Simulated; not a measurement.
# How long does r²SCAN take for C3H4Ca?

C3H4Ca has 8 atoms, and is taken here as neutral and with spin multiplicity 1. A run at the r²SCAN-D4/def2-SVP level (86 basis functions) took 2.8 s, on 2 threads of an Intel Xeon at 2.5 GHz (Skylake/Cascade Lake).

Neighbour distances: Ca–C 2.57 Å, C–C 1.30 to 1.35 Å, C–H 1.08 to 1.09 Å. Single points, run with an electronic-structure code. Each one ran with 2 threads of an Intel Xeon at 2.5 GHz (Skylake/Cascade Lake).

| Method | Basis | Energy (hartree) | HOMO–LUMO gap (eV) | Wall time | Notes |
| --- | --- | --- | --- | --- | --- |
| r²SCAN-D4 | def2-SVP (86 functions) | −793.89712 | 0.30 | 2.8 s | no search from other starts |
| HF | STO-3G (32 functions) | −784.36328 | – | 0.47 s |  |

No ratio is drawn from the two times, since the runs differ in settings.

The r²SCAN-D4/def2-SVP run was launched with `dft run input.yaml --threads 2 --pin off --max-ram 4350MiB --events-out events.jsonl --progress --plain --runs-dir runs`.

Each time is the wall time of a single run on a host shared with other jobs, which makes it rough. The program was a development build of December 2026, and later builds may differ in speed. Unless noted, its times include a search for a lower state from other starts. The results hold for the settings shown, and need not be converged.
